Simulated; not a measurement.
Timings for CH2BrN: SVWN5, CCSD(T) and more

CH2BrN (SMILES N=CBr) has 5 atoms, and is taken here as neutral and with spin multiplicity 3, which need not be its ground state. A run at the CCSD(T)/cc-pVDZ level (65 basis functions) needed 42 s, on 1 thread of an Arm Neoverse V1. Every run below took under five minutes.

Neighbour distances: C–Br 1.90 Å, C–N 1.24 Å, N–H 1.02 Å, C–H 1.09 Å. Single points, computed with an electronic-structure code. Settings: cc-pVDZ (65 functions); unrestricted. Each run used 1 thread of an Arm Neoverse V1.

Method   Energy (hartree)  Correlation energy (hartree)  Wall time  Notes
SVWN5    −2663.63053       –                             8.4 s
revPBE   −2667.74811       –                             17 s
r²SCAN   −2667.92633       –                             1.7 min
HF       −2665.69673       –                             8.7 s
HSE06    −2667.58431       –                             32 s
PBE0     −2667.58461       –                             21 s
ωB97M-V  −2667.80215       –                             2.4 min
B2PLYP   −2667.45715       –                             32 s       11 frozen orbitals
MP2      −2666.06505       −0.36831                      9.0 s      11 frozen orbitals
RPA@PBE  −2666.29768       −0.65190                      30 s       11 frozen orbitals
CCSD(T)  −2666.11526       −0.41853                      42 s       11 frozen orbitals

No ratio to SVWN5 is drawn for the higher levels, because of different settings or searches for a lower state. MP2 gives 88 % of the correlation energy of CCSD(T).

The CCSD(T) run was launched with:
    dft run input.yaml --threads 1 --pin off --max-ram 2610MiB --events-out events.jsonl --progress --plain --runs-dir runs

Times are wall-clock times, each measured once on a shared host, where other jobs can slow it. The program was a development build of December 2026, and later builds may differ in speed. Unless noted, its times include a search for a lower state from other starts. Results belong to these settings; their convergence is not shown here.
